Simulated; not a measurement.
# Timings for NdN: PBE, r²SCAN and more

The system is a crystal of composition NdN. A run at the r²SCAN+U level (2 atoms, 8×8×8 k mesh) took 11 s, on 2 threads of an AMD EPYC 9R45 (Zen 5). Every run below took under a minute.

Cell: 2 atoms, space group R-3m, edges of 4.411 Å, angles of 34.3°, 12.14 Å³ per atom. Single points with forces and stress, computed with an electronic-structure code.
- LDA (plane waves to 420 eV with PAW; 8×8×8 mesh; no spin polarisation; also populations): 2.9 s on 2 threads of an Arm Neoverse N1; no gap, pressure 7.3 GPa
- PBE (plane waves to 420 eV with PAW; 12×12×12 mesh; spin-polarised; also fields on a grid): 21 s on 2 threads of an Arm Neoverse V2; no gap, pressure 32.0 GPa, net moment 2.41 μB
- r²SCAN+U (plane waves to 500 eV with PAW; 8×8×8 mesh; U = 3 eV on Nd; spin-polarised; also populations): 11 s on 2 threads of an AMD EPYC 9R45 (Zen 5); no gap, pressure 62.8 GPa, net moment 2.92 μB

No ratio to PBE is drawn for r²SCAN+U, since the runs differ in hardware and settings.

The r²SCAN+U run was launched with `dft run input.yaml --threads 2 --pin off --max-ram 3072MiB --backend cpu --events-out ev --progress --plain --runs-dir out`.

Each time is the wall time of a single run on a shared host, where other jobs can slow it. The program was a development build of December 2026, and later builds may differ in speed. With spin, its times can include a search for a lower state. Some runs may not have reached the lowest state. The results hold for the settings shown, and need not be converged.
